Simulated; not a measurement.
How long does MP2 take for C18H14OS2?

C18H14OS2 has 35 atoms, and is taken here as neutral and with spin multiplicity 1. A run at the MP2/def2-SVP level (372 basis functions) took 20 s, on one NVIDIA H100 GPU and 2 threads of an AMD EPYC 7R13 (Zen 3), building on an earlier run.

Neighbour distances include: S–O 1.97 Å, C–S 1.77 to 1.97 Å, C–C 1.40 to 1.41 Å, O–H 0.98 Å. Single points, run with an electronic-structure code. Settings: no search from other starts; started from an earlier run. Hardware for each run: one NVIDIA H100 GPU and 2 threads of an AMD EPYC 7R13 (Zen 3).

Method     Basis                      Energy (hartree)  Correlation energy (hartree)  HOMO–LUMO gap (eV)  Dipole (D)  Wall time  Notes
LDA        def2-TZVP (747 functions)  −1556.57297       –                             2.99                –           8.0 s      density fitting
PBE-D4     def2-TZVP (747 functions)  −1564.92811       –                             3.04                –           10 s       density fitting
r²SCAN-D4  def2-TZVP (747 functions)  −1565.70505       –                             3.36                2.53        10 s       density fitting; also forces
HSE06-D4   def2-TZVP (747 functions)  −1564.96686       –                             4.25                –           7.5 s      density fitting
PBE0-D4    def2-TZVP (747 functions)  −1565.02590       –                             5.01                –           11 s       density fitting
MP2        def2-SVP (372 functions)   −1561.55813       −2.83808                      –                   –           20 s       29 frozen orbitals

No ratio to PBE-D4/def2-TZVP is drawn for the higher levels, because of different settings or a start from an earlier run.

The MP2/def2-SVP run was launched with:
    dft run in.yaml --threads 2 --pin off --events-out ev --progress --plain --max-ram 32768MiB --backend cuda --devices 0, --max-vram 18GiB

Times are wall-clock times, each measured once on a host shared with other jobs, which makes it rough. Other jobs may have used the GPU too. The times of the program are those of a development build of December 2026. Results belong to these settings; their convergence is not shown here.
